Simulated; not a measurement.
How long does MP2 take for Ga2Al3?

Ga2Al3 has 5 atoms, and is taken here with a charge of +1 and with spin multiplicity 5, which need not be its ground state. A run at the MP2/def2-TZVP level (207 basis functions) finished in 12 s, on 4 threads of an Arm Neoverse V2, building on an earlier run.

Neighbour distances: Ga–Ga 2.74 Å, Ga–Al 2.61 to 2.71 Å, Al–Al 2.67 Å. Single points, computed with an electronic-structure code. Settings: def2-TZVP (207 functions); unrestricted; no search from other starts; started from an earlier run. Each one ran with 4 threads of an Arm Neoverse V2.

Method        Energy (hartree)  Correlation energy (hartree)  Wall time  Notes
PBE-D4        −4575.79093       –                             5.5 s
r²SCAN-D4     −4576.64434       –                             19 s
HF            −4572.00184       –                             11 s
CAM-B3LYP-D4  −4576.96568       –                             15 s
PBE0-D4       −4575.91289       –                             12 s
MP2           −4572.58802       −0.58618                      12 s       33 frozen orbitals

No ratio to PBE-D4 is drawn for the higher levels, because of a start from an earlier run.

The MP2 run was launched with:
    dft run in.yaml --threads 4 --pin off --events-out ev --progress --plain --max-ram 4787MiB

Each time is the wall time of a single run on a host shared with other jobs, which makes it rough. The program was a development build of December 2026, and later builds may differ in speed. Results belong to these settings; their convergence is not shown here.
